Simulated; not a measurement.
# How long does RPA@PBE take for Sb3Se3?

Sb3Se3 has 6 atoms, and is taken here with a charge of +1 and with spin multiplicity 1. A run at the RPA@PBE/def2-TZVP level (294 basis functions) finished in 16 s, on 4 threads of an AMD EPYC 7B13 (Zen 3), building on an earlier run. Every run below took under a minute.

Neighbour distances: Sb–Sb 2.78 Å, Sb–Se 2.37 to 2.80 Å. Single points, run with an electronic-structure code. Settings: def2-TZVP (294 functions); no search from other starts; core potential; started from an earlier run. Hardware for each run: 4 threads of an AMD EPYC 7B13 (Zen 3).

| Method | Energy (hartree) | Correlation energy (hartree) | HOMO–LUMO gap (eV) | Wall time | Notes |
| --- | --- | --- | --- | --- | --- |
| PBE-D4 | −7924.32291 | – | 0.98 | 6.0 s | also forces |
| r²SCAN-D4 | −7925.62429 | – | 1.11 | 9.5 s |  |
| HF | −7917.22755 | – | 7.05 | 18 s |  |
| HSE06-D4 | −7924.56001 | – | 1.67 | 14 s |  |
| PBE0-D4 | −7924.55334 | – | 2.40 | 17 s |  |
| B2PLYP | −7923.61167 | – | – | 20 s | 39 frozen orbitals |
| MP2 | −7919.05676 | −1.82914 | – | 20 s | 39 frozen orbitals |
| RPA@PBE | −7919.63085 | −2.51774 | – | 16 s | 39 frozen orbitals |

No ratio to PBE-D4 is drawn for the higher levels, since the runs differ in settings.

The RPA@PBE run was launched with `dft run in.yaml --threads 4 --pin off --events-out ev --progress --plain --max-ram 4787MiB`.

Each time is the wall time of a single run on a shared host, where other jobs can slow it. The times of the program are those of a development build of December 2026. Results belong to these settings; their convergence is not shown here.
